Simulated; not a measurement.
Timings for C2H7ClO2Si2: PBE, CCSD(T) and more

C2H7ClO2Si2 (SMILES C=C[SiH](O)[SiH](O)Cl) has 14 atoms, and is taken here as neutral and with spin multiplicity 1. A run at the CCSD(T)/def2-TZVPP level (348 basis functions) needed 8.0 s, on one NVIDIA H100 GPU and 2 threads of an AMD EPYC 7R13 (Zen 3).

Neighbour distances include: Si–Cl 2.07 Å, Si–Si 2.35 Å, Si–O 1.64 to 1.67 Å, Si–C 1.86 Å. Single points, run with an electronic-structure code. Each one ran with one NVIDIA H100 GPU and 2 threads of an AMD EPYC 7R13 (Zen 3).

Method     Basis                       Energy (hartree)  Correlation energy (hartree)  HOMO–LUMO gap (eV)  Dipole (D)  Wall time  Notes
PBE-D4     def2-TZVPP (348 functions)  −1269.57711       –                             4.47                3.26        3.3 s      also forces
r²SCAN-D4  def2-TZVPP (348 functions)  −1270.12226       –                             4.98                3.35        3.9 s      also forces
PBE0-D4    def2-TZVPP (348 functions)  −1269.68000       –                             6.64                –           3.3 s
ωB97M-V    def2-TZVPP (348 functions)  −1270.17672       –                             10.59               3.41        3.8 s      also forces
ωB97X-V    def2-TZVPP (348 functions)  −1270.08888       –                             11.05               –           3.3 s
B2PLYP     def2-TZVPP (348 functions)  −1269.78413       –                             –                   –           2.9 s      19 frozen orbitals
MP2        def2-QZVPP (648 functions)  −1268.54372       −1.32580                      –                   –           3.9 s      19 frozen orbitals
CCSD(T)    def2-TZVPP (348 functions)  −1268.51461       −1.33840                      –                   –           8.0 s      19 frozen orbitals

No ratio to PBE-D4/def2-TZVPP is drawn for the higher levels, because of different settings or a GPU on a shared host.

The CCSD(T)/def2-TZVPP run was launched with:
    dft run in.yaml --threads 2 --pin off --events-out ev --progress --plain --max-ram 31744MiB --backend cuda --devices 0, --max-vram 18GiB

Each time is the wall time of a single run on a shared host, where other jobs can slow it. Other jobs may have used the GPU too. The times of the program are those of a development build of December 2026. Unless noted, its times include a search for a lower state from other starts. Results belong to these settings; their convergence is not shown here.
